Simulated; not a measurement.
# How long does CCSD(T) take for Ru3O5?

Ru3O5 has 8 atoms, and is taken here as neutral and with spin multiplicity 1. A run at the CCSD(T)/def2-SVP level (163 basis functions) finished in 3.4 min, on 4 threads of an Intel Xeon Platinum 8488C (Sapphire Rapids), building on an earlier run. Every run below took under five minutes.

Neighbour distances: Ru–Ru 2.75 to 2.78 Å, Ru–O 1.61 to 1.91 Å. Single points, computed with an electronic-structure code. Settings: no search from other starts; core potential; started from an earlier run.

| Method | Basis | Energy (hartree) | Correlation energy (hartree) | HOMO–LUMO gap (eV) | Wall time | Hardware | Notes |
| --- | --- | --- | --- | --- | --- | --- | --- |
| PBE-D4 | def2-TZVP (275 functions) | −660.83934 | – | – | 4.3 s | 4 threads, Arm Neoverse V2 |  |
| r²SCAN-D4 | def2-TZVP (275 functions) | −661.01711 | – | 0.09 | 7.0 s | 4 threads, Intel Xeon Platinum 8488C (Sapphire Rapids) |  |
| HSE06-D4 | def2-TZVP (275 functions) | −660.55278 | – | 1.37 | 8.0 s | 4 threads, Intel Xeon Platinum 8488C (Sapphire Rapids) |  |
| PBE0-D4 | def2-TZVP (275 functions) | −660.56855 | – | 2.14 | 11 s | 4 threads, Intel Xeon Platinum 8488C (Sapphire Rapids) |  |
| ωB97X-V | def2-TZVP (275 functions) | −660.70284 | – | 6.56 | 17 s | 4 threads, Intel Xeon Platinum 8488C (Sapphire Rapids) |  |
| B2PLYP | def2-TZVP (275 functions) | −660.44803 | – | – | 16 s | 4 threads, Intel Xeon Platinum 8488C (Sapphire Rapids) | 5 frozen orbitals |
| MP2 | def2-TZVP (275 functions) | −659.50705 | −2.96752 | – | 20 s | 4 threads, Intel Xeon Platinum 8488C (Sapphire Rapids) | 5 frozen orbitals |
| CCSD(T) | def2-SVP (163 functions) | −658.32809 | −2.36284 | – | 3.4 min | 4 threads, Intel Xeon Platinum 8488C (Sapphire Rapids) | 5 frozen orbitals |

No ratio to PBE-D4/def2-TZVP is drawn for the higher levels, since the runs differ in hardware or settings.

The CCSD(T)/def2-SVP run was launched with `dft run in.yaml --threads 4 --pin off --events-out ev --progress --plain --max-ram 4787MiB`.

Times are wall-clock times, each measured once on a host shared with other jobs, which makes it rough. The program was a development build of December 2026, and later builds may differ in speed. The results hold for the settings shown, and need not be converged.
